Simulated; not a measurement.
# How long does HSE06 take for Al2AsN?

The system is a crystal of composition Al2AsN. A run at the HSE06 level (4 atoms, 6×6×6 k mesh) finished in 5.9 min, on 2 threads of an Arm Neoverse N1. Every run below took under ten minutes.

Cell: 4 atoms, space group R3m, edges of 6.284 Å, angles of 32.5°, 15.96 Å³ per atom. Single points with forces, stress and bands on a path, computed with an electronic-structure code. Settings: no spin polarisation. Hardware for each run: 2 threads of an Arm Neoverse N1.

| Method | Basis | k mesh | Gap (eV) | Pressure (GPa) | Largest force (eV/Å) | Wall time | Notes |
| --- | --- | --- | --- | --- | --- | --- | --- |
| PBE | PAW, 420 eV | 8×8×8 | none | 2.7 | 0.198 | 11 s |  |
| r²SCAN | PAW, 500 eV | 8×8×8 | none | 0.0 | 0.001 | 27 s | also fields on a grid |
| HSE06 | PAW, 420 eV | 6×6×6 | none | −0.3 | 0.068 | 5.9 min |  |

No ratio to PBE is drawn for r²SCAN or HSE06, since the runs differ in settings.

Starting cell: 4 atoms, space group R3m, edges of 6.350 Å, angles of 32.3°, 16.29 Å³ per atom. Relaxation of cell and atoms, run with an electronic-structure code. Settings: plane waves to 500 eV with PAW; an 8×8×8 k mesh; no spin polarisation. r²SCAN took 76 s on 2 threads of an Arm Neoverse N1. Result: relaxed volume 15.96 Å³/atom, no gap.

The HSE06 run was launched with `dft run input.yaml --threads 2 --pin off --max-ram 2211MiB --backend cpu --events-out ev --progress --plain --runs-dir out`.

Times are wall-clock times, each measured once on a shared host, where other jobs can slow it. The program was a development build of December 2026, and later builds may differ in speed. The results hold for the settings shown, and need not be converged.
